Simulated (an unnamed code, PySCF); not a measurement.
# What CCSD(T) cost for NbClF4

NbClF4 (SMILES [F][Nb]([F])([F])([F])[Cl]) has 6 atoms, and is taken here as neutral and with spin multiplicity 1. A run at the CCSD(T)/def2-TZVPP level (222 basis functions) finished in 61 s in the unnamed code, on 4 threads of an Intel Xeon 6975P-C (Granite Rapids).

Neighbour distances: Nb–Cl 2.25 Å, Nb–F 1.83 to 1.86 Å. Single points, run with the unnamed code. Settings: core potential.

| Method | Basis | Energy (hartree) | Correlation energy (hartree) | HOMO–LUMO gap (eV) | Dipole (D) | Wall time | Hardware | Notes |
| --- | --- | --- | --- | --- | --- | --- | --- | --- |
| LDA | def2-TZVPP (222 functions) | −912.97989 | – | 4.74 | – | 0.70 s | 4 threads, Intel Xeon 6975P-C (Granite Rapids) |  |
| BLYP-D4 | def2-TZVPP (222 functions) | −917.05492 | – | 4.73 | – | 1.1 s | 4 threads, Intel Xeon 6975P-C (Granite Rapids) |  |
| B97M-V | def2-TZVPP (222 functions) | −916.83083 | – | 5.34 | – | 3.5 s | 4 threads, Intel Xeon 6975P-C (Granite Rapids) |  |
| r²SCAN-D4 | def2-TZVPP (222 functions) | −916.93436 | – | 5.20 | 0.79 | 2.4 s | 4 threads, Intel Xeon 6975P-C (Granite Rapids) | also forces |
| HF | def2-SVPD (153 functions) | −913.45483 | – | 13.96 | 1.11 | 45 s | 1 thread, Intel Xeon at 2.5 GHz (Skylake/Cascade Lake) | also forces |
| HSE06-D4 | def2-TZVPP (222 functions) | −916.50719 | – | 6.22 | – | 1.6 s | 4 threads, Intel Xeon 6975P-C (Granite Rapids) |  |
| PBE0-D4 | def2-TZVPP (222 functions) | −916.53164 | – | 7.00 | – | 1.4 s | 4 threads, Intel Xeon 6975P-C (Granite Rapids) |  |
| ωB97X-V | def2-TZVPP (222 functions) | −916.82783 | – | 11.63 | – | 3.9 s | 4 threads, Intel Xeon 6975P-C (Granite Rapids) |  |
| PBE-QIDH | def2-TZVPP (222 functions) | −916.33352 | – | – | – | 2.8 s | 4 threads, Intel Xeon 6975P-C (Granite Rapids) | 9 frozen orbitals |
| MP2 | def2-QZVPP (379 functions) | −915.96597 | −1.81650 | – | – | 7.0 s | 4 threads, Intel Xeon 6975P-C (Granite Rapids) | 9 frozen orbitals |
| RPA@PBE | def2-TZVPP (222 functions) | −916.44649 | −2.45695 | – | – | 3.0 s | 4 threads, Intel Xeon 6975P-C (Granite Rapids) | 9 frozen orbitals |
| CCSD(T) | def2-TZVPP (222 functions) | −915.82212 | −1.70917 | – | – | 61 s | 4 threads, Intel Xeon 6975P-C (Granite Rapids) | 9 frozen orbitals |

On like hardware and at like settings, PBE-QIDH/def2-TZVPP took about 2.4 times as long as BLYP-D4/def2-TZVPP, RPA@PBE/def2-TZVPP about 2.7 times and CCSD(T)/def2-TZVPP about 53 times. No ratio to BLYP-D4/def2-TZVPP is drawn for r²SCAN-D4/def2-TZVPP or MP2/def2-QZVPP, since the runs differ in settings.

Another geometry was used too. Neighbour distances: Nb–Cl 2.24 Å, Nb–F 1.85 Å. Single points, computed with PySCF 2.14.0. Settings: density fitting; core potential. Each run used 2 threads of an Arm Neoverse V1.

| Method | Basis | Energy (hartree) | Correlation energy (hartree) | HOMO–LUMO gap (eV) | Dipole (D) | Notes |
| --- | --- | --- | --- | --- | --- | --- |
| PBE-D4 | def2-TZVPP (222 functions) | −916.55765 | – | 5.53 | 1.23 |  |
| r²SCAN-D4 | def2-TZVPP (222 functions) | −916.93415 | – | 5.99 | 1.28 |  |
| PBE0-D4 | def2-TZVPP (222 functions) | −916.53126 | – | 7.76 | 1.40 |  |
| PBE-QIDH | def2-TZVPP (222 functions) | −916.33302 | – | – | – | 9 frozen orbitals |
| MP2 | def2-TZVPP (222 functions) | −915.76680 | −1.65491 | – | – | 9 frozen orbitals |
| CCSD(T) | def2-SVP (105 functions) | −914.66019 | −1.24263 | – | – | 9 frozen orbitals |

The CCSD(T)/def2-TZVPP run was launched with `dft run in.yaml --threads 4 --pin off --events-out ev --progress --plain --max-ram 10444MiB`.

Each time is the wall time of a single run on a shared host, where other jobs can slow it. The unnamed code was a development build of December 2026, and later builds may differ in speed. Unless noted, its times include a search for a lower state from other starts. The results hold for the settings shown, and need not be converged.
